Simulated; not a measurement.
# Timings for Bi2O5: PBE and r²SCAN

The system is a crystal of composition Bi2O5. A run at the r²SCAN level (7 atoms, 12×12×4 k mesh) finished in 45 s, on 1 thread of an Intel Xeon at 2.7 GHz. Every run below took under a minute.

Cell: 7 atoms, space group P-3m1, edges of 3.639, 3.639 and 12.345 Å, angles of 90°, 90° and 120°, 20.22 Å³ per atom. Single points with forces and stress, run with an electronic-structure code. Settings: no spin polarisation. Hardware for each run: 1 thread of an Intel Xeon at 2.7 GHz.

| Method | Basis | k mesh | Gap (eV) | Pressure (GPa) | Largest force (eV/Å) | Wall time |
| --- | --- | --- | --- | --- | --- | --- |
| PBE | PAW, 420 eV | 6×6×2 | none | 0.1 | 0.070 | 6.3 s |
| r²SCAN | PAW, 500 eV | 12×12×4 | none | −2.6 | 0.769 | 45 s |

No ratio is drawn from the two times, since the runs differ in settings.

The r²SCAN run was launched with `dft run input.yaml --threads 1 --pin off --max-ram 2560MiB --backend cpu --events-out ev --progress --plain --runs-dir out`.

Each time is the wall time of a single run on a shared host, where other jobs can slow it. The times of the program are those of a development build of December 2026. Results belong to these settings; their convergence is not shown here.
